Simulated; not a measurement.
# Zn48HO47Cl: results and run times by method

The system is a supercell of composition Zn48HO47Cl with a charge of +1 per cell. A run at the HSE06 level (97 atoms, 1×1×1 shifted k mesh) took 75 s, on one NVIDIA GB200 GPU and 8 threads of an Arm Neoverse V2. Every run below took under five minutes.

Cell: 97 atoms, edges of 9.690, 11.189 and 10.429 Å, angles of 90°, 11.66 Å³ per atom. Single point with forces, populations and analysis of states, computed with an electronic-structure code. Settings: plane waves to 420 eV with PAW; a 1×1×1 shifted k mesh; spin-polarised; symmetry off. HSE06 took 75 s on one NVIDIA GB200 GPU and 8 threads of an Arm Neoverse V2. Result: gap 2.38 eV, largest force 0.288 eV/Å, net moment 1.00 μB.

Starting cell: 97 atoms, edges of 9.690, 11.189 and 10.429 Å, angles of 90°, 11.66 Å³ per atom. Its atoms' positions may differ from those above. Relaxation of the atoms, computed with an electronic-structure code. Further output: populations. Settings: plane waves to 420 eV with PAW; a 1×1×1 shifted k mesh; spin-polarised; symmetry off. PBEsol took 8.5 s on one NVIDIA GB200 GPU and 8 threads of an Arm Neoverse V2. Result: gap 0.74 eV, net moment 1.00 μB.

The HSE06 run was launched with `dft run in.yaml --threads 8 --pin off --max-ram 118750MiB --runs-dir r --events-out ev --progress --plain --backend cuda --devices 0, --max-vram 170GiB`.

Each time is the wall time of a single run on a host shared with other jobs, which makes it rough. Other jobs may have used the GPU too. The program was a development build of December 2026, and later builds may differ in speed. With spin, its times can include a search for a lower state. Gaps lie between the cell's highest filled and lowest empty level on the k mesh. Results belong to these settings; their convergence is not shown here.
